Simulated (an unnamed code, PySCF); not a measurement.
# The cost of calculations on C3H9FGeSi

C3H9FGeSi (SMILES C=C[SiH2][CH2][GeH2][F]) has 15 atoms, and is taken here as neutral and with spin multiplicity 1. A run at the CCSD(T)/def2-SVP level (151 basis functions) finished in 48 s in the unnamed code, on 4 threads of an Arm Neoverse V1.

Neighbour distances include: Ge–F 1.75 Å, Ge–C 1.96 Å, Si–C 1.88 to 1.91 Å, C–C 1.32 Å. TDDFT calculations with polarisability, run with PySCF 2.14.0 (with in-house routines). Settings: density fitting. Each run used 1 thread of an Arm Neoverse V2.

| Method | Basis | Lowest singlet excitation (eV) | HOMO–LUMO gap (eV) | Notes |
| --- | --- | --- | --- | --- |
| BP86 | cc-pVDZ (146 functions) | 5.99 | 5.46 | 3 singlets and 2 triplets |
| PBE0 | def2-SVPD (217 functions) | 6.60 | 7.46 | 6 singlets and 2 triplets |

Another geometry was used too. Neighbour distances include: Ge–F 1.77 Å, Ge–C 1.96 Å, Si–C 1.88 to 1.90 Å, C–C 1.35 Å. Single points, run with the unnamed code. Each run used 4 threads of an Arm Neoverse V1.

| Method | Basis | Energy (hartree) | Correlation energy (hartree) | Wall time | Notes |
| --- | --- | --- | --- | --- | --- |
| MP2 | def2-TZVPP (340 functions) | −2583.84158 | −1.13395 | 17 s | 18 frozen orbitals |
| CCSD(T) | def2-SVP (151 functions) | −2583.09605 | −1.01482 | 48 s | 18 frozen orbitals |

No ratio is drawn from the two times, since the runs differ in settings.

Another geometry was used too. Neighbour distances include: Ge–F 1.75 Å, Ge–C 1.97 Å, Si–C 1.88 to 1.91 Å, C–C 1.32 Å. Single point, computed with the unnamed code. Settings: def2-SVP (151 functions); no search from other starts. r²SCAN-D4 took 2.6 s on 4 threads of an Arm Neoverse V1. Result: energy −2585.41559 hartree.

The CCSD(T)/def2-SVP run was launched with `dft run input.yaml --threads 4 --pin off --max-ram 7830MiB --events-out events.jsonl --progress --plain --runs-dir runs`.

Times are wall-clock times, each measured once on a shared host, where other jobs can slow it. The times of the unnamed code are those of a development build of December 2026. Unless noted, its times include a search for a lower state from other starts. The results hold for the settings shown, and need not be converged.
